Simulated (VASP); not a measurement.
What PBE and r²SCAN cost for HfZnN

The system is a crystal of composition HfZnN. A run at the r²SCAN level (6 atoms, 8×8×3 k mesh) finished in 8.2 min in VASP, with 1 MPI rank on an AMD EPYC (Zen 5). Every run below took under ten minutes.

Starting cell: 6 atoms, space group P6_3/mmc, edges of 3.817, 3.817 and 8.268 Å, angles of 90°, 90° and 120°, 17.39 Å³ per atom. Relaxation of cell and atoms, computed with VASP 6.6.1. Settings: plane waves to 600 eV with PAW (Hf_pv, N, Zn); a 6×6×2 k mesh; no spin polarisation. PBE took 4.7 min with 1 MPI rank on an AMD EPYC 9R45 (Zen 5). Result: relaxed volume 18.06 Å³/atom, no gap.

Another cell: 6 atoms, space group P6_3/mmc, edges of 3.716, 3.716 and 8.593 Å, angles of 90°, 90° and 120°, 17.12 Å³ per atom. Single point with forces and stress, computed with VASP 6.6.1. Settings: plane waves to 660 eV with PAW (Hf_pv, N, Zn); an 8×8×3 k mesh; no spin polarisation. r²SCAN took 8.2 min with 1 MPI rank on an AMD EPYC (Zen 5). Result: no gap, pressure −23.4 GPa.

The time of r²SCAN includes a first step with PBE, which took 2.5 min.

Each step of the r²SCAN run was launched with:
    mpirun -np 1 vasp_std > vasp.out

Times are wall-clock times, each measured once on a shared host, where other jobs can slow it. The results hold for the settings shown, and need not be converged.
